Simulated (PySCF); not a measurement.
# CH3GaO at 2 levels of theory: results, times and hardware

CH3GaO (SMILES [C-]#[O+].[GaH3]) has 6 atoms, and is taken here as neutral and with spin multiplicity 1. An NMR calculation at the PBE0/pcSseg-2 level (177 basis functions) finished in 13 s in PySCF, on 1 thread of an Intel Xeon 6975P-C (Granite Rapids). Every run below took under a minute.

Neighbour distances: C–O 1.13 Å, Ga–H 1.57 Å. No bond of normal length joins GaH3 and CO, which come within 2.66 Å. NMR calculation with field gradients, run with PySCF 2.14.0 (with in-house routines). Settings: pcSseg-2 (177 functions); density fitting. PBE0 took 13 s on 1 thread of an Intel Xeon 6975P-C (Granite Rapids). Result: mean C shielding −20.3 ppm, mean H shielding 25.59 ppm, HOMO–LUMO gap 7.15 eV.

Neighbour distances: C–O 1.13 Å, Ga–H 1.57 Å. No bond of normal length joins GaH3 and CO, which come within 2.66 Å. TDDFT calculation with polarisability, run with PySCF 2.14.0 (with in-house routines). Settings: def2-TZVPD (158 functions); density fitting. CAM-B3LYP (6 singlets and 2 triplets) took 19 s on 1 thread of an Arm Neoverse N1. Result: lowest singlet excitation 5.79 eV, HOMO–LUMO gap 9.53 eV.

Each time is the wall time of a single run on a shared host, where other jobs can slow it. Results belong to these settings; their convergence is not shown here.
